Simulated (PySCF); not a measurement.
# C5H16N2Si2: results and run times by method

C5H16N2Si2 (SMILES N[SiH](C[SiH3])N1CCCC1) has 25 atoms, and is taken here as neutral and with spin multiplicity 1. An NMR calculation at the PBE0/pcSseg-1 level (247 basis functions) took 60 s in PySCF, on 1 thread of an Arm Neoverse V1. Every run below took under five minutes.

Neighbour distances include: Si–N 1.73 Å, Si–C 1.88 Å, C–N 1.45 Å, C–C 1.54 Å. NMR calculations, computed with PySCF 2.14.0 (with in-house routines). Settings: pcSseg-1 (247 functions); density fitting. Each one ran with 1 thread of an Arm Neoverse V1.
- KT3: 86 s; mean C shielding 152.4 ppm, mean H shielding 29.12 ppm, HOMO–LUMO gap 5.16 eV
- PBE0 (continuum solvent, tetrahydrofuran): 60 s; mean C shielding 155.7 ppm, mean H shielding 29.02 ppm, HOMO–LUMO gap 7.27 eV

No ratio is drawn from the two times, since the runs differ in settings.

Times are wall-clock times, each measured once on a shared host, where other jobs can slow it. Results belong to these settings; their convergence is not shown here.
